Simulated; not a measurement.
# What HF and r²SCAN cost for GaSiH2BrClF

GaSiH2BrClF (SMILES F[SiH+][GaH-]([Cl])[Br]) has 7 atoms, and is taken here as neutral and with spin multiplicity 1. A run at the r²SCAN-D4/def2-SVP level (124 basis functions) finished in 1.5 s, on 2 threads of an Intel Xeon 6975P-C (Granite Rapids). Every run below took under ten seconds.

Neighbour distances include: Ga–Br 2.34 Å, Ga–Cl 2.07 Å, Ga–Si 2.55 Å, Si–F 1.62 Å. Single points, run with an electronic-structure code. Each one ran with 2 threads of an Intel Xeon 6975P-C (Granite Rapids).
- r²SCAN-D4 (def2-SVP, 124 functions; no search from other starts): 1.5 s; energy −5348.87691 hartree, HOMO–LUMO gap 2.85 eV
- HF (STO-3G, 61 functions): 0.34 s; energy −5285.03338 hartree

No ratio is drawn from the two times, since the runs differ in settings.

The r²SCAN-D4/def2-SVP run was launched with `dft run input.yaml --threads 2 --pin off --max-ram 4350MiB --events-out events.jsonl --progress --plain --runs-dir runs`.

Each time is the wall time of a single run on a host shared with other jobs, which makes it rough. The program was a development build of December 2026, and later builds may differ in speed. Unless noted, its times include a search for a lower state from other starts. The results hold for the settings shown, and need not be converged.
